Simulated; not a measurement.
AuI: results and run times by method

The system is a crystal of composition AuI. A relaxation of cell and atoms at the r²SCAN level (8 atoms, 6×6×2 k mesh) finished in 4.2 min, on 1 thread of an Arm Neoverse V1.

Starting cell: 8 atoms, space group P4_2/ncm, edges of 4.409, 4.409 and 14.201 Å, angles of 90°, 34.51 Å³ per atom. Relaxations of cell and atoms, run with an electronic-structure code. Settings: a 6×6×2 k mesh; no spin polarisation.

Method  Basis        Relaxed volume (Å³/atom)  Gap (eV)  Wall time  Hardware
PBE     PAW, 420 eV  39.13                     2.11      61 s       1 thread, AMD EPYC 9B45 (Zen 5)
r²SCAN  PAW, 500 eV  34.58                     1.97      4.2 min    1 thread, Arm Neoverse V1

No cost ratio is given, since the runs differ in hardware and settings.

The r²SCAN run was launched with:
    dft run input.yaml --threads 1 --pin off --max-ram 2560MiB --backend cpu --events-out ev --progress --plain --runs-dir out

Each time is the wall time of a single run on a shared host, where other jobs can slow it. The program was a development build of December 2026, and later builds may differ in speed. Gaps are read on the k mesh, which can miss the band edges. Results belong to these settings; their convergence is not shown here.
